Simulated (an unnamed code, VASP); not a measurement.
# What r²SCAN cost for Tl2PbCl4

The system is a crystal of composition Tl2PbCl4. A relaxation of cell and atoms at the r²SCAN+rVV10 level (7 atoms, 6×6×4 k mesh) finished in 6.4 min in the unnamed code, on 4 threads of an Arm Neoverse V1.

Starting cell: 7 atoms, space group C2/m, edges of 8.056, 8.056 and 8.220 Å, angles of 117.9°, 117.9° and 30.5°, 33.86 Å³ per atom. Relaxation of cell and atoms, computed with the unnamed code. Further output: fields on a grid. Settings: plane waves to 500 eV with PAW; a 6×6×4 k mesh; no spin polarisation. r²SCAN+rVV10 took 6.4 min on 4 threads of an Arm Neoverse V1. Result: relaxed volume 29.43 Å³/atom, gap 2.32 eV.

The cell is the same as at the start above. Single point with forces and stress, computed with VASP 6.6.1. Settings: plane waves to 500 eV with PAW (Cl, Pb_d, Tl_d); a 6×6×4 k mesh; no spin polarisation; PBEsol. Result: gap 2.71 eV, pressure −0.1 GPa, largest force 0.009 eV/Å.

The r²SCAN+rVV10 run was launched with `dft run input.yaml --threads 4 --pin off --max-ram 4608MiB --backend cpu --events-out ev --progress --plain --runs-dir out`.

Times are wall-clock times, each measured once on a shared host, where other jobs can slow it. The times of the unnamed code are those of a development build of December 2026. Gaps are read on the k mesh, which can miss the band edges. The results hold for the settings shown, and need not be converged.
